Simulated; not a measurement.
# GeSe2 at 11 levels of theory: results, times and hardware

GeSe2 has 3 atoms, and is taken here with a charge of −1 and with spin multiplicity 2. A run at the CCSD(T)/def2-SVPD level (120 basis functions) took 17 s, on 4 threads of an Arm Neoverse V1, building on an earlier run.

Neighbour distances: Ge–Se 2.25 Å. Single points, run with an electronic-structure code. Settings: no search from other starts. Hardware for each run: 4 threads of an Arm Neoverse V1.

| Method | Basis | Energy (hartree) | Correlation energy (hartree) | Wall time | Notes |
| --- | --- | --- | --- | --- | --- |
| PBE-D4 | def2-TZVPD (168 functions) | −6879.23265 | – | 3.5 s | unrestricted; started from an earlier run |
| revPBE-D4 | def2-TZVPD (168 functions) | −6879.70975 | – | 3.5 s | unrestricted; started from an earlier run |
| B97M-V | def2-TZVPD (168 functions) | −6878.98120 | – | 12 s | unrestricted; started from an earlier run |
| r²SCAN-D4 | def2-TZVPD (168 functions) | −6880.22784 | – | 8.0 s | unrestricted; started from an earlier run |
| HF | def2-TZVPD (168 functions) | −6875.18302 | – | 4.1 s | unrestricted; started from an earlier run |
| PBE0-D4 | def2-TZVPD (168 functions) | −6879.42959 | – | 6.0 s | unrestricted; started from an earlier run |
| r²SCANh-D4 | def2-TZVPD (168 functions) | −6880.21231 | – | 11 s | unrestricted; started from an earlier run |
| ωB97M-V | def2-TZVPP (144 functions) | −6879.86151 | – | 15 s | restricted open-shell |
| MP2 | def2-TZVPD (168 functions) | −6875.94607 | −0.76306 | 6.0 s | 27 frozen orbitals; unrestricted; started from an earlier run |
| RPA@PBE | def2-TZVPD (168 functions) | −6876.25465 | −1.13863 | 5.5 s | 27 frozen orbitals; unrestricted; started from an earlier run |
| CCSD(T) | def2-SVPD (120 functions) | −6875.03747 | −0.70871 | 17 s | 27 frozen orbitals; unrestricted; started from an earlier run |

No ratio to PBE-D4/def2-TZVPD is drawn for the higher levels, because of different settings or a start from an earlier run.

The CCSD(T)/def2-SVPD run was launched with `dft run in.yaml --threads 4 --pin off --events-out ev --progress --plain --max-ram 3916MiB`.

Times are wall-clock times, each measured once on a host shared with other jobs, which makes it rough. The program was a development build of December 2026, and later builds may differ in speed. Results belong to these settings; their convergence is not shown here.
